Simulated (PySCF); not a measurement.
# What BLYP and PBE0 cost for CH10Cl3FOSi5

CH10Cl3FOSi5 (SMILES C[SiH](Cl)[SiH](Cl)[SiH](O[SiH3])[SiH](F)Cl) has 21 atoms, and is taken here as neutral and with spin multiplicity 1. An NMR calculation at the PBE0/6-31G* level (206 basis functions) needed 51 s in PySCF, on 1 thread of an AMD EPYC 7B13 (Zen 3). Every run below took under five minutes.

Neighbour distances include: Si–Cl 2.03 to 2.04 Å, Si–Si 2.36 to 2.37 Å, Si–F 1.61 Å, Si–O 1.66 to 1.68 Å. NMR calculation, computed with PySCF 2.14.0 (with in-house routines). Settings: 6-31G* (206 functions); density fitting. PBE0 took 51 s on 1 thread of an AMD EPYC 7B13 (Zen 3). Result: mean C shielding 192.1 ppm, mean H shielding 28.13 ppm, HOMO–LUMO gap 6.01 eV.

The geometry is the same as above. Single point, run with PySCF 2.14.0 (with in-house routines). Settings: 6-31G* (206 functions); density fitting. BLYP took 68 s on 1 thread of an AMD EPYC 7B13 (Zen 3). Result: energy −3047.25235 hartree, HOMO–LUMO gap 4.13 eV, dipole 1.04 D.

Each time is the wall time of a single run on a shared host, where other jobs can slow it. Results belong to these settings; their convergence is not shown here.
